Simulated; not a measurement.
How long does CCSD(T) take for CH4OZn?

CH4OZn has 7 atoms, and is taken here with a charge of +1 and with spin multiplicity 2. A run at the CCSD(T)/def2-QZVPP level (334 basis functions) finished in 39 s, on one NVIDIA H100 GPU and 2 threads of an AMD EPYC 7R13 (Zen 3). Every run below took under a minute.

Neighbour distances: Zn–O 1.77 Å, C–O 1.40 Å, Zn–H 1.51 Å, C–H 1.10 Å. Single points, computed with an electronic-structure code. Settings: unrestricted.

Method     Basis                       Energy (hartree)  Correlation energy (hartree)  Wall time  Hardware                                            Notes
PBE-D4     def2-TZVPP (182 functions)  −1894.41404       –                             13 s       2 threads, AMD EPYC 7R13 (Zen 3)
r²SCAN-D4  def2-TZVPP (182 functions)  −1894.74087       –                             20 s       2 threads, AMD EPYC 7R13 (Zen 3)
B3LYP-D4   def2-TZVPP (182 functions)  −1894.87464       –                             11 s       2 threads, AMD EPYC 7R13 (Zen 3)
PBE0-D4    def2-TZVPP (182 functions)  −1894.43534       –                             12 s       2 threads, AMD EPYC 7R13 (Zen 3)
ωB97M-V    def2-TZVPP (182 functions)  −1894.66238       –                             33 s       2 threads, AMD EPYC 7R13 (Zen 3)
B2PLYP     def2-TZVPP (182 functions)  −1894.44245       –                             18 s       2 threads, AMD EPYC 7R13 (Zen 3)                    11 frozen orbitals
CCSD(T)    def2-TZVPP (182 functions)  −1893.46859       −0.87736                      5.0 s      1 × NVIDIA H100 + 2 threads, AMD EPYC 7R13 (Zen 3)  11 frozen orbitals
CCSD(T)    def2-QZVPP (334 functions)  −1893.57674       −0.93763                      39 s       1 × NVIDIA H100 + 2 threads, AMD EPYC 7R13 (Zen 3)  11 frozen orbitals

No ratio to PBE-D4/def2-TZVPP is drawn for the higher levels, because of different hardware or settings or searches for a lower state.

The CCSD(T)/def2-QZVPP run was launched with:
    dft run in.yaml --threads 2 --pin off --events-out ev --progress --plain --max-ram 22528MiB --backend cuda --devices 0, --max-vram 18GiB

Times are wall-clock times, each measured once on a host shared with other jobs, which makes it rough. Other jobs may have used the GPU too. The times of the program are those of a development build of December 2026. Unless noted, its times include a search for a lower state from other starts. Results belong to these settings; their convergence is not shown here.
